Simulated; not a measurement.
# The cost of calculations on GeI2

The system is a crystal of composition GeI2. A run at the r²SCAN level (3 atoms, 12×12×12 k mesh) took 27 s, on 1 thread of an Intel Xeon 6975P-C (Granite Rapids), building on an earlier run.

Cell: 3 atoms, space group R-3m, edges of 7.329 Å, angles of 33.4°, 35.38 Å³ per atom. Single points, run with an electronic-structure code. Settings: a 12×12×12 k mesh; no spin polarisation. Each one ran with 1 thread of an Intel Xeon 6975P-C (Granite Rapids).

| Method | Basis | Gap (eV) | Pressure (GPa) | Wall time | Notes |
| --- | --- | --- | --- | --- | --- |
| PBE-D3(BJ) | PAW, 420 eV | 1.92 | 0.0 | 63 s | also forces, stress, bands on a path, DOS, Bader charges, populations and fields on a grid |
| r²SCAN | PAW, 500 eV | 2.22 | – | 27 s | started from an earlier run; also analysis of states |

No cost ratio is given, since the runs differ in settings.

The r²SCAN run was launched with `dft run input.yaml --threads 1 --pin off --max-ram 2048MiB --backend cpu --events-out ev --progress --plain --runs-dir out`.

Each time is the wall time of a single run on a shared host, where other jobs can slow it. The times of the program are those of a development build of December 2026. Gaps are read on the k mesh, which can miss the band edges. Results belong to these settings; their convergence is not shown here.
